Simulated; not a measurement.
# Ge3Si2 at 3 levels of theory: results, times and hardware

Ge3Si2 has 5 atoms, and is taken here with a charge of −1 and with spin multiplicity 2. A run at the PBE0-D4/def2-TZVPD level (248 basis functions) needed 41 s, on 4 threads of an Intel Xeon at 2.6 GHz. Every run below took under a minute.

Neighbour distances: Ge–Ge 2.53 Å, Ge–Si 2.38 to 2.39 Å, Si–Si 2.54 Å. Single points, computed with an electronic-structure code. Settings: def2-TZVPD (248 functions); unrestricted; no search from other starts. Hardware for each run: 4 threads of an Intel Xeon at 2.6 GHz.
- PBE-D4 (started from an earlier run): 12 s; energy −6808.89140 hartree
- r²SCAN-D4 (started from an earlier run): 31 s; energy −6810.01486 hartree
- PBE0-D4: 41 s; energy −6809.07642 hartree

No ratio to PBE-D4 is drawn for r²SCAN-D4 or PBE0-D4, because of different settings or a start from an earlier run. The highest filled level lies above zero in at least one run, where the extra charge is then held only by the finite basis.

The PBE0-D4 run was launched with `dft run in.yaml --threads 4 --pin off --events-out ev --progress --plain --max-ram 4787MiB`.

Times are wall-clock times, each measured once on a shared host, where other jobs can slow it. The program was a development build of December 2026, and later builds may differ in speed. Results belong to these settings; their convergence is not shown here.
